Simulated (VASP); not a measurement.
# What PBE and HSE06 cost for NbCu

The system is a crystal of composition NbCu. A run at the HSE06 level (2 atoms, 4×4×4 k mesh) took 16 min in VASP, with 1 MPI rank on an AMD EPYC (Zen 5).

Cell: 2 atoms, space group Pm-3m, edges of 3.100 Å, angles of 90°, 14.90 Å³ per atom. Single point with populations, computed with VASP 6.6.1. Settings: plane waves to 520 eV with PAW (Cu, Nb_sv); a 6×6×6 k mesh; spin-polarised. PBE took 25 s with 1 MPI rank on an Intel Xeon Platinum 8375C (Ice Lake). Result: no gap, pressure 4.4 GPa.

Another cell: 2 atoms, space group Pm-3m, edges of 3.010 Å, angles of 90°, 13.63 Å³ per atom. Single point with populations and fields on a grid, computed with VASP 6.6.1. Settings: plane waves to 520 eV with PAW (Cu, Nb_sv); a 4×4×4 k mesh; spin-polarised. HSE06 took 16 min with 1 MPI rank on an AMD EPYC (Zen 5). Result: no gap, pressure 20.9 GPa, net moment 0.09 μB.

The time of HSE06 includes a first step with PBE, which took 14 s.

Each step of the HSE06 run was launched with `mpirun -np 1 vasp_std > vasp.out`.

Each time is the wall time of a single run on a shared host, where other jobs can slow it. The 4×4×4 mesh is coarse, and a denser one would cost more. The results hold for the settings shown, and need not be converged.
